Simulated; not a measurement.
# CH7B2O at 3 levels of theory: results, times and hardware

CH7B2O (SMILES B[O+](B)C) has 11 atoms, and is taken here with a charge of +1 and with spin multiplicity 1. A run at the CCSD(T)/def2-SVP level (91 basis functions) finished in 5.1 s, on 1 thread of an Arm Neoverse V2.

Neighbour distances: C–O 1.50 Å, B–O 1.44 to 1.45 Å, C–H 1.09 Å, B–H 1.19 Å. Single points, computed with an electronic-structure code. Hardware for each run: 1 thread of an Arm Neoverse V2.
- MP2 (def2-TZVPP, 222 functions; 4 frozen orbitals): 4.8 s; energy −166.60508 hartree, correlation energy −0.59761 hartree
- CCSD(T) (def2-SVP, 91 functions; 4 frozen orbitals): 5.1 s; energy −166.36181 hartree, correlation energy −0.54706 hartree

No ratio is drawn from the two times, since the runs differ in settings.

Another geometry was used too. Neighbour distances: C–O 1.45 Å, B–O 1.39 Å, C–H 1.09 Å, B–H 1.16 to 1.17 Å. Single point, run with an electronic-structure code. Settings: def2-SVP (91 functions); no search from other starts. r²SCAN-D4 took 1.9 s on 1 thread of an Arm Neoverse V2. Result: energy −166.71444 hartree.

The CCSD(T)/def2-SVP run was launched with `dft run input.yaml --threads 1 --pin off --max-ram 2610MiB --events-out events.jsonl --progress --plain --runs-dir runs`.

Each time is the wall time of a single run on a shared host, where other jobs can slow it. The program was a development build of December 2026, and later builds may differ in speed. Unless noted, its times include a search for a lower state from other starts. Results belong to these settings; their convergence is not shown here.
